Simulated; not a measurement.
C2H5AlGa: results and run times by method

C2H5AlGa has 9 atoms, and is taken here as neutral and with spin multiplicity 2. A run at the CCSD(T)/def2-SVP level (103 basis functions) took 39 s, on 2 threads of an Intel Xeon Platinum 8488C (Sapphire Rapids). Every run below took under a minute.

Neighbour distances include: Ga–Al 2.93 Å, Al–C 1.97 Å, C–C 1.37 Å, Al–H 1.59 to 1.60 Å. Single points, run with an electronic-structure code. Settings: unrestricted. Hardware for each run: 2 threads of an Intel Xeon Platinum 8488C (Sapphire Rapids).

Method   Basis                       Energy (hartree)  Correlation energy (hartree)  Dipole (D)  Wall time  Notes
PBE0     def2-TZVPD (216 functions)  −2246.01296       –                             2.29        16 s       also forces
MP2      def2-TZVPP (222 functions)  −2244.40630       −0.60877                      –           41 s       16 frozen orbitals
CCSD(T)  def2-SVP (103 functions)    −2243.96073       −0.58541                      –           39 s       16 frozen orbitals

No ratio to PBE0/def2-TZVPD is drawn for MP2/def2-TZVPP or CCSD(T)/def2-SVP, since the runs differ in settings.

Another geometry was used too. Neighbour distances include: Ga–Al 2.59 Å, Al–C 2.00 Å, C–C 1.34 Å, Al–H 1.71 Å. Single point, run with an electronic-structure code. Settings: def2-SVP (103 functions); unrestricted; no search from other starts. r²SCAN-D4 took 4.8 s on 2 threads of an Intel Xeon Platinum 8488C (Sapphire Rapids). Result: energy −2245.96331 hartree.

The CCSD(T)/def2-SVP run was launched with:
    dft run input.yaml --threads 2 --pin off --max-ram 4350MiB --events-out events.jsonl --progress --plain --runs-dir runs

Times are wall-clock times, each measured once on a host shared with other jobs, which makes it rough. The program was a development build of December 2026, and later builds may differ in speed. Unless noted, its times include a search for a lower state from other starts. The results hold for the settings shown, and need not be converged.
